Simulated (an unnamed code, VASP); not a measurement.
The cost of calculations on Na2AgBr3

The system is a periodic cell of composition Na2AgBr3. A relaxation of cell and atoms at the r²SCAN+rVV10 level (6 atoms, 6×6×2 k mesh) took 3.9 min in the unnamed code, on 2 threads of an Arm Neoverse V2.

Starting cell: 6 atoms, edges of 4.169, 3.836 and 10.906 Å, angles of 90°, 100.8° and 90°, 28.55 Å³ per atom. Relaxation of cell and atoms, computed with the unnamed code. Further output: fields on a grid. Settings: plane waves to 500 eV with PAW; a 6×6×2 k mesh; no spin polarisation. r²SCAN+rVV10 took 3.9 min on 2 threads of an Arm Neoverse V2. Result: relaxed volume 28.28 Å³/atom, gap 2.49 eV.

The cell is the same as at the start above. Single point with forces and stress, run with VASP 6.6.1. Settings: plane waves to 500 eV with PAW (Ag, Br, Na_pv); a 4×6×4 k mesh; no spin polarisation; PBEsol, with 1 MPI rank on an AMD EPYC (Zen 5). Result: gap 1.99 eV, pressure 0.0 GPa, largest force 0.005 eV/Å.

The r²SCAN+rVV10 run was launched with:
    dft run input.yaml --threads 2 --pin off --max-ram 2211MiB --backend cpu --events-out ev --progress --plain --runs-dir out

Times are wall-clock times, each measured once on a shared host, where other jobs can slow it. The unnamed code was a development build of December 2026, and later builds may differ in speed. Gaps are read on the k mesh, which can miss the band edges. The results hold for the settings shown, and need not be converged.
